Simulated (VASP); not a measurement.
# La2AsP at 2 levels of theory: results, times and hardware

The system is a crystal of composition La2AsP. A run at the HSE06 level (4 atoms, 4×4×4 k mesh) took 33 min in VASP, with 1 MPI rank on an Intel Xeon Platinum 8559C (Emerald Rapids).

Cell: 4 atoms, space group P4/mmm, edges of 4.342, 4.342 and 6.136 Å, angles of 90°, 28.92 Å³ per atom. Single point with forces, stress and populations, run with VASP 6.6.1. Settings: plane waves to 500 eV with PAW (As, La, P); a 6×6×4 k mesh; noncollinear spin. PBE+SOC took 6.7 min with 1 MPI rank on an Intel Xeon Platinum 8375C (Ice Lake). Result: pressure −0.6 GPa.

Another cell: 4 atoms, space group P4/mmm, edges of 4.539, 4.539 and 6.136 Å, angles of 90°, 31.61 Å³ per atom. Single point with forces and stress, run with VASP 6.6.1. Settings: plane waves to 400 eV with PAW (As, La, P); a 4×4×4 k mesh; no spin polarisation. HSE06 took 33 min with 1 MPI rank on an Intel Xeon Platinum 8559C (Emerald Rapids). Result: gap 0.23 eV, pressure −5.8 GPa.

The time of HSE06 includes a first step with PBE, which took 23 s.

Each step of the HSE06 run was launched with `mpirun -np 1 vasp_std > vasp.out`.

Each time is the wall time of a single run on a shared host, where other jobs can slow it. Gaps are read on the k mesh, which can miss the band edges. The results hold for the settings shown, and need not be converged.
